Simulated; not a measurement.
The cost of calculations on Si18N23Cl

The system is a supercell of composition Si18N23Cl with a charge of −1 per cell. A run at the HSE06 level (42 atoms, 1×1×1 shifted k mesh) needed 11 s, on one NVIDIA H100 GPU and 4 threads of an AMD EPYC 7R13 (Zen 3). Every run below took under a minute.

Cell: 42 atoms, edges of 7.625, 7.625 and 8.731 Å, angles of 90°, 90° and 120°, 10.47 Å³ per atom. Single points with forces, populations and analysis of states, run with an electronic-structure code. Settings: a 1×1×1 shifted k mesh; spin-polarised; symmetry off. Each one ran with one NVIDIA H100 GPU and 4 threads of an AMD EPYC 7R13 (Zen 3).

Method  Basis        Gap (eV)  Largest force (eV/Å)  Net moment (μB)  Wall time  Notes
r²SCAN  PAW, 500 eV  1.04      0.321                 1.00             6.4 s      also fields on a grid
HSE06   PAW, 420 eV  1.48      0.281                 1.00             11 s

No cost ratio is given, since the runs differ in settings.

The HSE06 run was launched with:
    dft run in.yaml --threads 4 --pin off --max-ram 42750MiB --runs-dir r --events-out ev --progress --plain --backend cuda --devices 0, --max-vram 37GiB

Times are wall-clock times, each measured once on a host shared with other jobs, which makes it rough. Other jobs may have used the GPU too. The program was a development build of December 2026, and later builds may differ in speed. With spin, its times can include a search for a lower state. Gaps lie between the cell's highest filled and lowest empty level on the k mesh. The 1×1×1 mesh is coarse, and a denser one would cost more. Results belong to these settings; their convergence is not shown here.
